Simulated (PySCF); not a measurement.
# Timings for C7H6O2S2: BLYP and BHandHLYP

C7H6O2S2 (SMILES COc1cc2sc(O)cc2s1) has 17 atoms, and is taken here as neutral and with spin multiplicity 1. An NMR calculation at the BHandHLYP/def2-SVP level (192 basis functions) took 34 s in PySCF, on 1 thread of an Arm Neoverse V2. Every run below took under a minute.

Neighbour distances include: C–S 1.73 to 1.75 Å, C–O 1.35 to 1.42 Å, C–C 1.36 to 1.42 Å, O–H 0.97 Å. NMR calculation, computed with PySCF 2.14.0 (with in-house routines). Settings: def2-SVP (192 functions); density fitting. BHandHLYP took 34 s on 1 thread of an Arm Neoverse V2. Result: mean C shielding 77.1 ppm, mean H shielding 27.48 ppm, HOMO–LUMO gap 7.05 eV.

The geometry is the same as above. Single point, computed with PySCF 2.14.0 (with in-house routines). Settings: def2-SVP (192 functions); density fitting. BLYP took 30 s on 1 thread of an Arm Neoverse V2. Result: energy −1216.43372 hartree, HOMO–LUMO gap 3.43 eV, dipole 2.51 D.

Times are wall-clock times, each measured once on a host shared with other jobs, which makes it rough. Results belong to these settings; their convergence is not shown here.
